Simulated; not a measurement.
# Timings for KBr2: PBE, RPA@PBE and more

KBr2 has 3 atoms, and is taken here with a charge of −1 and with spin multiplicity 3, which need not be its ground state. A run at the RPA@PBE/def2-TZVPD level (150 basis functions) took 11 s, on 4 threads of an Intel Xeon at 2.5 GHz, building on an earlier run. Every run below took under five minutes.

Neighbour distances: K–Br 3.32 Å. Single points, run with an electronic-structure code. Settings: def2-TZVPD (150 functions); unrestricted; no search from other starts; started from an earlier run. Each one ran with 4 threads of an Intel Xeon at 2.5 GHz.

| Method | Energy (hartree) | Correlation energy (hartree) | Wall time | Notes |
| --- | --- | --- | --- | --- |
| PBE-D4 | −5747.33775 | – | 14 s |  |
| r²SCAN-D4 | −5748.25689 | – | 35 s |  |
| HF | −5744.07489 | – | 12 s |  |
| CAM-B3LYP-D4 | −5748.58478 | – | 21 s |  |
| PBE0-D4 | −5747.55127 | – | 18 s |  |
| ωB97X-V | −5747.73866 | – | 76 s |  |
| PBE-QIDH | −5746.81420 | – | 24 s | 23 frozen orbitals |
| MP2 | −5744.76758 | −0.69270 | 13 s | 23 frozen orbitals |
| RPA@PBE | −5745.14806 | −1.13614 | 11 s | 23 frozen orbitals |

No ratio to PBE-D4 is drawn for the higher levels, because of a start from an earlier run. The highest filled level lies above zero in at least one run, where the extra charge is then held only by the finite basis.

The RPA@PBE run was launched with `dft run in.yaml --threads 4 --pin off --events-out ev --progress --plain --max-ram 3916MiB`.

Each time is the wall time of a single run on a host shared with other jobs, which makes it rough. The program was a development build of December 2026, and later builds may differ in speed. Results belong to these settings; their convergence is not shown here.
